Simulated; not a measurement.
# What HF and r²SCAN cost for C2H9AlAs

C2H9AlAs (SMILES C[CH]([AlH2])[AsH3+]) has 13 atoms, and is taken here with a charge of +1 and with spin multiplicity 1. A run at the r²SCAN-D4/def2-SVP level (123 basis functions) needed 1.3 s, on 2 threads of an Intel Xeon Gold 6455B (Sapphire Rapids). Every run below took under ten seconds.

Neighbour distances include: C–As 1.96 Å, Al–C 2.08 Å, C–C 1.54 Å, As–H 1.47 to 1.48 Å. Single points, run with an electronic-structure code. Hardware for each run: 2 threads of an Intel Xeon Gold 6455B (Sapphire Rapids).

| Method | Basis | Energy (hartree) | Wall time | Notes |
| --- | --- | --- | --- | --- |
| r²SCAN-D4 | def2-SVP (123 functions) | −2559.12264 | 1.3 s | no search from other starts |
| HF | STO-3G (46 functions) | −2528.18366 | 0.20 s |  |

No ratio is drawn from the two times, since the runs differ in settings.

The r²SCAN-D4/def2-SVP run was launched with `dft run input.yaml --threads 2 --pin off --max-ram 4350MiB --events-out events.jsonl --progress --plain --runs-dir runs`.

Each time is the wall time of a single run on a host shared with other jobs, which makes it rough. The times of the program are those of a development build of December 2026. Unless noted, its times include a search for a lower state from other starts. The results hold for the settings shown, and need not be converged.
